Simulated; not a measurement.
# Timings for Be8S8: PBE, HSE06 and more

The system is an interface cell of composition Be8S8. A run at the HSE06 level (16 atoms, 6×6×1 k mesh) finished in 15 s, on one NVIDIA H100 GPU and 2 threads of an AMD EPYC 7R13 (Zen 3). Every run below took under a minute.

Cell: 16 atoms, edges of 3.448, 3.448 and 22.550 Å, angles of 90°, 90° and 120°. Single points, computed with an electronic-structure code. Settings: plane waves to 420 eV with PAW (an earlier set); no spin polarisation. Each one ran with one NVIDIA H100 GPU and 2 threads of an AMD EPYC 7R13 (Zen 3).
- PBE-D3(BJ) (9×9×2 mesh; also forces): 2.6 s; gap 3.34 eV
- HSE06 (6×6×1 mesh): 15 s; gap 4.26 eV

No ratio is drawn from the two times, since the runs differ in settings.

Another structure of this composition, at the start: 16 atoms, edges of 3.435, 3.435 and 22.471 Å, angles of 90°, 90° and 120°. Relaxation of the atoms and part of the cell, computed with an electronic-structure code. Further output: fields on a grid. Settings: plane waves to 500 eV with PAW (an earlier set); a 12×12×2 k mesh; no spin polarisation. r²SCAN+rVV10 took 42 s on 4 threads of an AMD EPYC 9R45 (Zen 5). Result: gap 3.63 eV.

The r²SCAN+rVV10 run was launched with `dft run input.yaml --threads 4 --pin off --max-ram 10240MiB --backend cpu --events-out ev --progress --plain --runs-dir out`.

Times are wall-clock times, each measured once on a host shared with other jobs, which makes it rough. Other jobs may have used the GPU too. The program was a development build of December 2026, and later builds may differ in speed. Gaps lie between the cell's highest filled and lowest empty level on the k mesh. Results belong to these settings; their convergence is not shown here.
